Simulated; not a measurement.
# Timings for BH2OF3: PBE, PBE0 and more

BH2OF3 has 7 atoms, and is taken here with a charge of −1 and with spin multiplicity 2. A run at the PBE0-D4/def2-TZVPD level (215 basis functions) needed 3.8 s, on 4 threads of an Arm Neoverse V2, building on an earlier run.

Neighbour distances: B–F 1.34 to 1.36 Å, B–O 1.78 Å, O–H 0.97 Å. Single points, run with an electronic-structure code. Settings: def2-TZVPD (215 functions); unrestricted; no search from other starts; started from an earlier run. Each run used 4 threads of an Arm Neoverse V2.

| Method | Energy (hartree) | Wall time |
| --- | --- | --- |
| PBE-D4 | −400.77800 | 2.8 s |
| r²SCAN-D4 | −401.00411 | 5.0 s |
| PBE0-D4 | −400.77932 | 3.8 s |

No ratio to PBE-D4 is drawn for r²SCAN-D4 or PBE0-D4, because of a start from an earlier run. The highest filled level lies above zero in at least one run, where the extra charge is then held only by the finite basis.

The PBE0-D4 run was launched with `dft run in.yaml --threads 4 --pin off --events-out ev --progress --plain --max-ram 3916MiB`.

Times are wall-clock times, each measured once on a shared host, where other jobs can slow it. The times of the program are those of a development build of December 2026. The results hold for the settings shown, and need not be converged.
